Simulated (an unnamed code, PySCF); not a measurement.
# How long does CCSD(T) take for C4H9PS?

C4H9PS (SMILES C1CSCCP1) has 15 atoms, and is taken here as neutral and with spin multiplicity 1. A run at the CCSD(T)/def2-SVP level (137 basis functions) finished in 17 s in the unnamed code, on 4 threads of an Arm Neoverse V2.

Neighbour distances include: C–S 1.84 Å, C–P 1.89 Å, C–C 1.53 Å, P–H 1.44 Å. Single points, computed with the unnamed code. Hardware for each run: 4 threads of an Arm Neoverse V2.
- MP2 (def2-TZVPP, 334 functions; 14 frozen orbitals): 11 s; energy −896.06492 hartree, correlation energy −1.01950 hartree
- CCSD(T) (def2-SVP, 137 functions; 14 frozen orbitals): 17 s; energy −895.54036 hartree, correlation energy −0.92392 hartree

No cost ratio is given, since the runs differ in settings.

Another geometry was used too. Neighbour distances include: C–S 1.77 to 1.80 Å, C–P 1.78 to 1.80 Å, C–C 1.45 to 1.61 Å, P–H 1.46 Å. TDDFT calculation with polarisability and fields on a grid, run with PySCF 2.14.0 (with in-house routines). Settings: def2-SVPD (203 functions); density fitting; CAM-B3LYP (5 singlets and 2 triplets). Result: lowest singlet excitation 5.40 eV, HOMO–LUMO gap 8.64 eV.

Another geometry was used too. Neighbour distances include: C–S 1.83 Å, C–P 1.87 to 1.88 Å, C–C 1.52 Å, P–H 1.40 Å. Single point, computed with the unnamed code. Settings: def2-SVP (137 functions); no search from other starts. r²SCAN-D4 took 1.9 s on 4 threads of an Arm Neoverse V2. Result: energy −896.88346 hartree.

The CCSD(T)/def2-SVP run was launched with `dft run input.yaml --threads 4 --pin off --max-ram 7830MiB --events-out events.jsonl --progress --plain --runs-dir runs`.

Times are wall-clock times, each measured once on a shared host, where other jobs can slow it. The times of the unnamed code are those of a development build of December 2026. Unless noted, its times include a search for a lower state from other starts. Results belong to these settings; their convergence is not shown here.
